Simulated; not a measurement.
# C2H8BFO at 3 levels of theory: results, times and hardware

C2H8BFO has 13 atoms, and is taken here with a charge of −1 and with spin multiplicity 2. A run at the RPA@HF/ANO-RCC-VTZP level (262 basis functions) took 16 s, on 4 threads of an Arm Neoverse V2. Every run below took under a minute.

Neighbour distances: B–F 1.38 Å, B–C 1.58 Å, O–H 0.96 Å, C–H 1.09 to 1.10 Å. No bond of normal length joins C2H6BF and H2O, which come within 1.88 Å. Single points, run with an electronic-structure code. Settings: density fitting. Hardware for each run: 4 threads of an Arm Neoverse V2.

| Method | Basis | Energy (hartree) | Correlation energy (hartree) | Wall time | Notes |
| --- | --- | --- | --- | --- | --- |
| revPBE | def2-TZVPP (267 functions) | −280.99296 | – | 3.9 s | unrestricted |
| RPA@HF | ANO-RCC-VTZP (262 functions) | −280.91797 | −1.19090 | 16 s | 5 frozen orbitals; restricted open-shell |

No cost ratio is given, since the runs differ in settings.

Another geometry was used too. Neighbour distances include: B–F 1.36 Å, B–O 1.84 Å, B–C 1.64 to 1.68 Å, O–H 0.92 to 1.15 Å. The geometry need not be a minimum. Single point, computed with an electronic-structure code. Settings: def2-SVP (110 functions); unrestricted. B97 took 4.3 s on 4 threads of an Arm Neoverse V2. Result: energy −280.58146 hartree.

The RPA@HF/ANO-RCC-VTZP run was launched with `dft run in.yaml --threads 4 --pin off --events-out ev --progress --plain --max-ram 10444MiB`.

Each time is the wall time of a single run on a host shared with other jobs, which makes it rough. The times of the program are those of a development build of December 2026. Unless noted, its times include a search for a lower state from other starts. Results belong to these settings; their convergence is not shown here.
